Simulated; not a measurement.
# Cs8Ca8AlF24: results and run times by method

The system is a supercell of composition Cs8Ca8AlF24. A run at the r²SCAN level (41 atoms, 1×1×1 shifted k mesh) needed 63 s, on 7 threads of an Arm Neoverse V2.

Starting cell: 41 atoms, edges of 8.989 Å, angles of 90°, 17.71 Å³ per atom. Relaxation of the atoms, run with an electronic-structure code. Further output: populations. Settings: plane waves to 420 eV with PAW; a 1×1×1 shifted k mesh; spin-polarised; symmetry off. PBEsol took 2.6 min on 7 threads of an Arm Neoverse V2. Result: gap 0.85 eV, net moment 1.00 μB.

Cell: 41 atoms, edges of 8.989 Å, angles of 90°, 17.71 Å³ per atom. Its atoms' positions may differ from those above. Single point with forces, populations and analysis of states, computed with an electronic-structure code. Settings: plane waves to 500 eV with PAW; a 1×1×1 shifted k mesh; spin-polarised; symmetry off. r²SCAN took 63 s on 7 threads of an Arm Neoverse V2. Result: gap 1.46 eV, largest force 0.244 eV/Å, net moment 1.00 μB.

The r²SCAN run was launched with `dft run in.yaml --threads 7 --pin off --max-ram 13300MiB --runs-dir r --events-out ev --progress --plain`.

Times are wall-clock times, each measured once on a host shared with other jobs, which makes it rough. The times of the program are those of a development build of December 2026. With spin, its times can include a search for a lower state. Gaps lie between the cell's highest filled and lowest empty level on the k mesh. The 1×1×1 mesh is coarse, and a denser one would cost more. The results hold for the settings shown, and need not be converged.
